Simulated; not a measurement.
# Timings for CHAgOS: HF and r²SCAN

CHAgOS has 5 atoms, and is taken here as neutral and with spin multiplicity 1. A run at the r²SCAN-D4/def2-SVP level (82 basis functions) took 2.9 s, on 1 thread of an Arm Neoverse V1. Every run below took under ten seconds.

Neighbour distances include: Ag–S 2.50 Å, Ag–C 2.23 Å, C–S 1.56 Å, C–O 1.16 Å. Single points, computed with an electronic-structure code. Each run used 1 thread of an Arm Neoverse V1.
- r²SCAN-D4 (def2-SVP, 82 functions; no search from other starts; core potential): 2.9 s; energy −658.82679 hartree
- HF (STO-3G, 47 functions): 0.66 s; energy −5651.50699 hartree

No cost ratio is given, since the runs differ in settings.

The r²SCAN-D4/def2-SVP run was launched with `dft run input.yaml --threads 1 --pin off --max-ram 2610MiB --events-out events.jsonl --progress --plain --runs-dir runs`.

Each time is the wall time of a single run on a shared host, where other jobs can slow it. The times of the program are those of a development build of December 2026. Unless noted, its times include a search for a lower state from other starts. Results belong to these settings; their convergence is not shown here.
